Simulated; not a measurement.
# Ga15SnN16: results and run times by method

The system is a supercell of composition Ga15SnN16 with a charge of +1 per cell. A run at the HSE06 level (32 atoms, 1×1×1 shifted k mesh) finished in 48 s, on 8 threads of an Arm Neoverse V1, building on an earlier run.

Cell: 32 atoms, edges of 6.437, 6.437 and 10.487 Å, angles of 90°, 90° and 120°, 11.76 Å³ per atom. Single points with forces, run with an electronic-structure code. Settings: a 1×1×1 shifted k mesh; no spin polarisation. Hardware for each run: 8 threads of an Arm Neoverse V1.
- PBE (plane waves to 550 eV with PAW (an earlier set)): 7.2 s; gap 4.07 eV, largest force 0.014 eV/Å
- r²SCAN (plane waves to 500 eV with PAW (an earlier set)): 8.2 s; gap 4.53 eV, largest force 0.094 eV/Å
- HSE06 (plane waves to 420 eV with PAW (an earlier set); started from an earlier run; also populations and analysis of states): 48 s; gap 5.51 eV, largest force 0.243 eV/Å

No ratio to PBE is drawn for r²SCAN or HSE06, since the runs differ in settings. At one k point in this cell, the results of HSE06 may be off.

The HSE06 run was launched with `dft run input.yaml --threads 8 --pin off --max-ram 18841MiB --backend cpu --events-out ev --progress --plain --runs-dir out`.

Times are wall-clock times, each measured once on a host shared with other jobs, which makes it rough. The program was a development build of December 2026, and later builds may differ in speed. Gaps lie between the cell's highest filled and lowest empty level on the k mesh. The 1×1×1 mesh is coarse, and a denser one would cost more. The results hold for the settings shown, and need not be converged.
